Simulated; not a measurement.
# What PBEsol and HSE06 cost for Ga46SnN48

The system is a supercell of composition Ga46SnN48. A run at the HSE06 level (95 atoms, 1×1×1 shifted k mesh) took 81 s, on one NVIDIA GB300 GPU and 8 threads of an Arm Neoverse V2.

Cell: 95 atoms, edges of 9.548, 11.025 and 10.371 Å, angles of 90°, 11.49 Å³ per atom. Single point with forces, populations and analysis of states, computed with an electronic-structure code. Settings: plane waves to 420 eV with PAW; a 1×1×1 shifted k mesh; no spin polarisation; symmetry off. HSE06 took 81 s on one NVIDIA GB300 GPU and 8 threads of an Arm Neoverse V2. Result: gap 0.39 eV, largest force 0.329 eV/Å.

At one k point in this cell, the results of HSE06 may be off.

Starting cell: 95 atoms, edges of 9.548, 11.025 and 10.371 Å, angles of 90°, 11.49 Å³ per atom. Its atoms' positions may differ from those above. Relaxation of the atoms, computed with an electronic-structure code. Further output: populations. Settings: plane waves to 420 eV with PAW; a 1×1×1 shifted k mesh; no spin polarisation; symmetry off. PBEsol took 11 s on one NVIDIA GB300 GPU and 8 threads of an Arm Neoverse V2. Result: gap 0.07 eV.

The HSE06 run was launched with `dft run in.yaml --threads 8 --pin off --max-ram 118750MiB --runs-dir r --events-out ev --progress --plain --backend cuda --devices 0,`.

Each time is the wall time of a single run on a host shared with other jobs, which makes it rough. Other jobs may have used the GPU too. The times of the program are those of a development build of December 2026. Gaps lie between the cell's highest filled and lowest empty level on the k mesh. Results belong to these settings; their convergence is not shown here.
